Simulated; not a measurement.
# How long does r²SCAN take for CHInP?

CHInP has 4 atoms, and is taken here with a charge of +1 and with spin multiplicity 1. A run at the r²SCAN-D4/def2-SVP level (63 basis functions) finished in 2.5 s, on 1 thread of an Arm Neoverse V1.

Neighbour distances: C–P 1.56 Å, C–H 1.07 Å. No bond of normal length joins CHP and In, which come within 2.73 Å. Single points, run with an electronic-structure code. Each run used 1 thread of an Arm Neoverse V1.

| Method | Basis | Energy (hartree) | Wall time | Notes |
| --- | --- | --- | --- | --- |
| r²SCAN-D4 | def2-SVP (63 functions) | −569.79104 | 2.5 s | no search from other starts; core potential |
| HF | STO-3G (42 functions) | −6057.54493 | 0.50 s |  |

No ratio is drawn from the two times, since the runs differ in settings.

The r²SCAN-D4/def2-SVP run was launched with `dft run input.yaml --threads 1 --pin off --max-ram 2610MiB --events-out events.jsonl --progress --plain --runs-dir runs`.

Each time is the wall time of a single run on a shared host, where other jobs can slow it. The times of the program are those of a development build of December 2026. Unless noted, its times include a search for a lower state from other starts. Results belong to these settings; their convergence is not shown here.
